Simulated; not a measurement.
# Timings for Ge3H: PBE, PBE0 and more

Ge3H has 4 atoms, and is taken here with a charge of +1 and with spin multiplicity 3, which need not be its ground state. A run at the PBE0-D4/def2-TZVP level (150 basis functions) finished in 8.5 s, on 4 threads of an Arm Neoverse V2.

Neighbour distances: Ge–Ge 2.45 to 2.56 Å, Ge–H 1.75 Å. Single points, computed with an electronic-structure code. Settings: def2-TZVP (150 functions); unrestricted; no search from other starts. Each one ran with 4 threads of an Arm Neoverse V2.

| Method | Energy (hartree) | Wall time | Notes |
| --- | --- | --- | --- |
| PBE-D4 | −6230.36968 | 4.1 s | started from an earlier run |
| r²SCAN-D4 | −6231.26447 | 16 s | started from an earlier run |
| PBE0-D4 | −6230.51204 | 8.5 s |  |

No ratio to PBE-D4 is drawn for r²SCAN-D4 or PBE0-D4, because of different settings or a start from an earlier run.

The PBE0-D4 run was launched with `dft run in.yaml --threads 4 --pin off --events-out ev --progress --plain --max-ram 3916MiB`.

Each time is the wall time of a single run on a host shared with other jobs, which makes it rough. The program was a development build of December 2026, and later builds may differ in speed. The results hold for the settings shown, and need not be converged.
